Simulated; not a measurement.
# HfNH3OBr2: results and run times by method

HfNH3OBr2 has 8 atoms, and is taken here with a charge of +1 and with spin multiplicity 2. A run at the RPA@PBE/def2-SVP level (139 basis functions) took 16 s, on 4 threads of an Intel Xeon Platinum 8488C (Sapphire Rapids). Every run below took under a minute.

Neighbour distances include: Hf–Br 3.15 Å, Hf–O 2.37 Å, Hf–N 2.51 Å, O–H 1.19 Å. The geometry need not be a minimum. Single point, computed with an electronic-structure code. Settings: def2-SVP (139 functions); unrestricted; core potential. RPA@PBE (34 frozen orbitals) took 16 s on 4 threads of an Intel Xeon Platinum 8488C (Sapphire Rapids). Result: energy −5323.34303 hartree, correlation energy −1.22749 hartree.

Another geometry was used too. Neighbour distances include: Hf–Br 2.42 Å, Hf–O 1.82 Å, Hf–N 1.92 Å, O–H 0.91 Å. The geometry need not be a minimum. Single point with forces, computed with an electronic-structure code. Settings: def2-SVP (139 functions); unrestricted; core potential. PBE0-DH (20 frozen orbitals) took 17 s on 4 threads of an Intel Xeon Platinum 8488C (Sapphire Rapids). Result: energy −5326.27682 hartree.

The RPA@PBE run was launched with `dft run in.yaml --threads 4 --pin off --events-out ev --progress --plain --max-ram 10444MiB`.

Times are wall-clock times, each measured once on a shared host, where other jobs can slow it. The times of the program are those of a development build of December 2026. Unless noted, its times include a search for a lower state from other starts. The results hold for the settings shown, and need not be converged.
